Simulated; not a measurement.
# How long does CCSD(T) take for C2H11NSi2?

C2H11NSi2 (SMILES C[SiH2]N(C)[SiH3]) has 16 atoms, and is taken here as neutral and with spin multiplicity 1. A run at the CCSD(T)/def2-TZVPP level (331 basis functions) finished in 7.0 s, on one NVIDIA H100 GPU and 2 threads of an AMD EPYC 7R13 (Zen 3).

Neighbour distances include: Si–N 1.72 to 1.73 Å, Si–C 1.87 Å, C–N 1.46 Å, Si–H 1.48 to 1.49 Å. Single points, computed with an electronic-structure code. Each run used one NVIDIA H100 GPU and 2 threads of an AMD EPYC 7R13 (Zen 3).

| Method | Basis | Energy (hartree) | Correlation energy (hartree) | HOMO–LUMO gap (eV) | Dipole (D) | Wall time | Notes |
| --- | --- | --- | --- | --- | --- | --- | --- |
| BLYP-D4 | def2-TZVPP (331 functions) | −716.62051 | – | 5.23 | – | 2.9 s |  |
| revPBE-D4 | def2-TZVPP (331 functions) | −716.54712 | – | 5.27 | – | 3.1 s |  |
| B97M-V | def2-TZVPP (331 functions) | −716.52755 | – | 5.76 | – | 3.1 s |  |
| r²SCAN-D4 | def2-TZVPP (331 functions) | −716.54615 | – | 5.84 | 1.29 | 2.4 s | also forces |
| CAM-B3LYP-D4 | def2-TZVPP (331 functions) | −716.63337 | – | 9.66 | – | 3.2 s |  |
| HSE06-D4 | def2-TZVPP (331 functions) | −716.25459 | – | 6.55 | – | 4.0 s |  |
| PBE0-D4 | def2-TZVPP (331 functions) | −716.27732 | – | 7.32 | – | 2.7 s |  |
| B2PLYP | def2-TZVPP (331 functions) | −716.31345 | – | – | – | 2.4 s | 13 frozen orbitals |
| MP2 | def2-QZVPP (641 functions) | −715.48278 | −0.87888 | – | – | 4.0 s | 13 frozen orbitals |
| RPA@PBE | def2-TZVPP (331 functions) | −715.96969 | −1.45580 | – | – | 4.2 s | 13 frozen orbitals |
| CCSD(T) | def2-TZVPP (331 functions) | −715.50324 | −0.92476 | – | – | 7.0 s | 13 frozen orbitals |

No ratio to BLYP-D4/def2-TZVPP is drawn for the higher levels, because of different settings or a GPU on a shared host.

The CCSD(T)/def2-TZVPP run was launched with `dft run in.yaml --threads 2 --pin off --events-out ev --progress --plain --max-ram 32768MiB --backend cuda --devices 0, --max-vram 18GiB`.

Each time is the wall time of a single run on a shared host, where other jobs can slow it. Other jobs may have used the GPU too. The program was a development build of December 2026, and later builds may differ in speed. Unless noted, its times include a search for a lower state from other starts. The results hold for the settings shown, and need not be converged.
